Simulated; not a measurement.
# How long does CCSD(T) take for CH2AlOSi?

CH2AlOSi has 6 atoms, and is taken here with a charge of −1 and with spin multiplicity 1. A run at the CCSD(T)/def2-TZVPPD level (207 basis functions) took 60 s, on 2 threads of an Arm Neoverse V2. Every run below took under five minutes.

Neighbour distances include: Al–O 1.74 Å, Si–C 1.66 Å, Al–C 1.85 Å, Al–H 1.62 Å. Single points, computed with an electronic-structure code. Settings: def2-TZVPPD (207 functions). Each one ran with 2 threads of an Arm Neoverse V2.
- PBE-D4: 2.9 s; energy −646.14307 hartree
- r²SCAN-D4: 6.0 s; energy −646.43769 hartree
- B3LYP-D4: 3.8 s; energy −646.60612 hartree
- PBE0-D4: 3.8 s; energy −646.18427 hartree, HOMO–LUMO gap 4.21 eV
- ωB97M-V: 13 s; energy −646.48112 hartree
- CCSD(T) (12 frozen orbitals): 60 s; energy −645.46047 hartree, correlation energy −0.64856 hartree

At the same numerical settings on the same kind of machine, r²SCAN-D4 took about 2.1 times as long as PBE-D4, ωB97M-V about 4.5 times and CCSD(T) about 21 times.

The CCSD(T) run was launched with `dft run in.yaml --threads 2 --pin off --events-out ev --progress --plain --max-ram 4352MiB`.

Each time is the wall time of a single run on a shared host, where other jobs can slow it. The times of the program are those of a development build of December 2026. Unless noted, its times include a search for a lower state from other starts. The results hold for the settings shown, and need not be converged.
